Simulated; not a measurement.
# Timings for SiNS: PBE, CCSDT(Q) and more

SiNS has 3 atoms, and is taken here with a charge of +1 and with spin multiplicity 3, which need not be its ground state. A run at the CCSDT(Q)/cc-pVDZ level (50 basis functions) finished in 1.9 min, on 1 thread of an AMD EPYC. Every run below took under five minutes.

Neighbour distances: N–S 1.57 Å, Si–N 1.59 Å. Single points, computed with an electronic-structure code. Settings: cc-pVDZ (50 functions); unrestricted. Each run used 1 thread of an AMD EPYC.

| Method | Energy (hartree) | Correlation energy (hartree) | Wall time | Notes |
| --- | --- | --- | --- | --- |
| LDA | −739.12091 | – | 1.9 s |  |
| PBE | −741.71418 | – | 4.0 s |  |
| r²SCAN | −742.00147 | – | 9.0 s | also forces |
| HF | −740.60665 | – | 5.5 s |  |
| B3LYP | −742.12212 | – | 4.8 s |  |
| ωB97M-V | −742.04294 | – | 18 s | also forces |
| ωB97X-V | −741.95030 | – | 14 s |  |
| B2PLYP | −741.78266 | – | 9.5 s | 11 frozen orbitals |
| MP2 | −740.93034 | −0.32368 | 9.5 s | 11 frozen orbitals; also forces |
| RPA@PBE | −741.11888 | −0.54766 | 4.6 s | 11 frozen orbitals |
| BCCD | −740.95643 | −0.34978 | 13 s | 11 frozen orbitals |
| CCSD(T) | −740.97266 | −0.36601 | 28 s | 11 frozen orbitals; also forces |
| CCSDT(Q) | −740.97552 | −0.36886 | 1.9 min | 11 frozen orbitals |

No ratio to PBE is drawn for the higher levels, because of different settings or searches for a lower state. CCSDT(Q) lies 2.86 millihartree below CCSD(T). A busy host probably lengthened the runs of HF and CCSD(T).

The CCSDT(Q) run was launched with `dft run in.yaml --threads 1 --pin off --events-out ev --progress --plain --max-ram 2393MiB`.

Times are wall-clock times, each measured once on a host shared with other jobs, which makes it rough. The times of the program are those of a development build of December 2026. Unless noted, its times include a search for a lower state from other starts. The results hold for the settings shown, and need not be converged.
